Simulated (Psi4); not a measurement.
# The cost of calculations on CH4NO

CH4NO has 7 atoms, and is taken here with a charge of +1 and with spin multiplicity 1. A run at the B3LYP/aug-cc-pVDZ level (105 basis functions) needed 24 s in Psi4, on 1 thread of an AMD EPYC 9R45 (Zen 5). Every run below took under a minute.

Neighbour distances: N–O 1.27 Å, C–N 1.43 Å, N–H 1.02 Å, C–H 1.09 to 1.10 Å. Single points with forces, run with Psi4 1.11.

| Method | Basis | Energy (hartree) | HOMO–LUMO gap (eV) | Wall time | Hardware |
| --- | --- | --- | --- | --- | --- |
| r²SCAN | aug-cc-pVDZ (105 functions) | −170.01839 | 2.45 | 40 s | 1 thread, Intel Xeon 6975P-C (Granite Rapids) |
| HF | 3-21G (35 functions) | −168.15456 | 14.55 | 1.2 s | 1 thread, AMD EPYC 9R45 (Zen 5) |
| B3LYP | aug-cc-pVDZ (105 functions) | −170.10902 | 4.53 | 24 s | 1 thread, AMD EPYC 9R45 (Zen 5) |
| CAM-B3LYP | aug-cc-pVDZ (105 functions) | −170.02919 | 7.96 | 34 s | 1 thread, AMD EPYC 9R45 (Zen 5) |
| HSE06 | aug-cc-pVDZ (105 functions) | −169.93205 | 4.31 | 37 s | 1 thread, AMD EPYC 9R45 (Zen 5) |

No ratio to r²SCAN/aug-cc-pVDZ is drawn for B3LYP/aug-cc-pVDZ, CAM-B3LYP/aug-cc-pVDZ or HSE06/aug-cc-pVDZ, since the runs differ in hardware.

The B3LYP/aug-cc-pVDZ run was launched with `python run.py`.

Each time is the wall time of a single run on a host shared with other jobs, which makes it rough. Results belong to these settings; their convergence is not shown here.
